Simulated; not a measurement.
Timings for Si48As: PBEsol and r²SCAN

The system is a slab of composition Si48As. A run at the r²SCAN level (49 atoms, 2×2×1 k mesh) took 6.5 s, on one NVIDIA GB200 GPU and 8 threads of an Arm Neoverse V2.

Cell: 49 atoms, edges of 7.683, 7.683 and 28.940 Å, angles of 90°. Single point with forces, populations and analysis of states, computed with an electronic-structure code. Settings: plane waves to 500 eV with PAW; a 2×2×1 k mesh; spin-polarised. r²SCAN took 6.5 s on one NVIDIA GB200 GPU and 8 threads of an Arm Neoverse V2. Result: gap 0.21 eV, largest force 0.237 eV/Å, net moment 1.00 μB.

Starting cell: 49 atoms, edges of 7.683, 7.683 and 28.940 Å, angles of 90°. Its atoms' positions may differ from those above. Relaxation of the atoms, computed with an electronic-structure code. Further output: populations. Settings: plane waves to 420 eV with PAW; a 3×3×1 k mesh; spin-polarised. PBEsol took 18 s on one NVIDIA GB200 GPU and 8 threads of an Arm Neoverse V2. Result: gap 0.11 eV, net moment 1.00 μB.

The r²SCAN run was launched with:
    dft run in.yaml --threads 8 --pin off --max-ram 118750MiB --runs-dir r --events-out ev --progress --plain --backend cuda --devices 0, --max-vram 170GiB

Each time is the wall time of a single run on a shared host, where other jobs can slow it. Other jobs may have used the GPU too. The times of the program are those of a development build of December 2026. With spin, its times can include a search for a lower state. Gaps lie between the cell's highest filled and lowest empty level on the k mesh. The results hold for the settings shown, and need not be converged.
